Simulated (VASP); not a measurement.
# What PBE and G₀W₀@PBE cost for LiHO

The system is a periodic cell of composition LiHO. A run at the G₀W₀@PBE level (3 atoms, 2×2×2 k mesh) finished in 24 s in VASP, with 1 MPI rank on an AMD EPYC (Zen 5).

Cell: 3 atoms, edges of 3.023 Å, angles of 60°, 6.51 Å³ per atom. Single points, computed with VASP 6.6.1. Settings: a 2×2×2 k mesh; no spin polarisation.
- PBE (plane waves to 750 eV with PAW (H, Li_sv, O); also forces and stress): 3.7 s with 1 MPI rank on an Intel Xeon Platinum 8375C (Ice Lake); gap 5.69 eV, pressure 23.9 GPa, largest force 5.073 eV/Å
- r²SCAN (plane waves to 830 eV with PAW (H, Li_sv, O); also forces and stress): 16 s with 1 MPI rank on an Intel Xeon; gap 6.61 eV, pressure 19.9 GPa, largest force 4.668 eV/Å
- HF (plane waves to 650 eV with PAW (H, Li_sv, O); also forces, stress and fields on a grid): 18 s with 1 MPI rank on an Intel Xeon Platinum 8375C (Ice Lake); gap 17.87 eV, pressure 14.5 GPa, largest force 3.841 eV/Å
- HSE06 (plane waves to 650 eV with PAW (H, Li_sv, O); also forces and stress): 18 s with 1 MPI rank on an Intel Xeon; gap 7.87 eV, pressure 19.2 GPa, largest force 4.675 eV/Å
- G₀W₀@PBE (plane waves to 500 eV with PAW (H_GW, Li_GW, O_GW); 130 bands; screening to 200 eV; PRECFOCK = Fast): 24 s with 1 MPI rank on an AMD EPYC (Zen 5); gap 8.46 eV

No ratio to PBE is drawn for r²SCAN, HSE06 or G₀W₀@PBE, since the runs differ in hardware and settings. The 8.46 eV of G₀W₀@PBE is a quasiparticle gap; its starting point has 5.66 eV. The forces show that the atoms are well away from equilibrium. The times of r²SCAN, HF and HSE06 include a first step with PBE, which took 4.7 s, 4.2 s and 4.3 s. Of the 24 s for G₀W₀@PBE, the GW step itself took 15 s.

Each step of the G₀W₀@PBE run was launched with `mpirun -np 1 vasp_std > vasp.out`.

Each time is the wall time of a single run on a host shared with other jobs, which makes it rough. Gaps are read on the k mesh, which can miss the band edges. The 2×2×2 mesh is coarse, and a denser one would cost more. The results hold for the settings shown, and need not be converged.
